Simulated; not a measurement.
# GeSi4 at 3 levels of theory: results, times and hardware

GeSi4 has 5 atoms, and is taken here as neutral and with spin multiplicity 1. A run at the PBE0-D4/def2-TZVPD level (226 basis functions) needed 8.0 s, on 4 threads of an Arm Neoverse V2. Every run below took under ten seconds.

Neighbour distances: Ge–Si 2.44 Å, Si–Si 2.35 Å. Single points, run with an electronic-structure code. Settings: def2-TZVPD (226 functions); no search from other starts. Each one ran with 4 threads of an Arm Neoverse V2.

| Method | Energy (hartree) | HOMO–LUMO gap (eV) | Wall time | Notes |
| --- | --- | --- | --- | --- |
| PBE-D4 | −3234.08896 | 0.03 | 4.5 s | started from an earlier run |
| r²SCAN-D4 | −3234.83731 | 0.09 | 9.0 s | started from an earlier run |
| PBE0-D4 | −3234.21673 | 1.36 | 8.0 s |  |

No ratio to PBE-D4 is drawn for r²SCAN-D4 or PBE0-D4, because of different settings or a start from an earlier run.

The PBE0-D4 run was launched with `dft run in.yaml --threads 4 --pin off --events-out ev --progress --plain --max-ram 4787MiB`.

Times are wall-clock times, each measured once on a host shared with other jobs, which makes it rough. The times of the program are those of a development build of December 2026. Results belong to these settings; their convergence is not shown here.
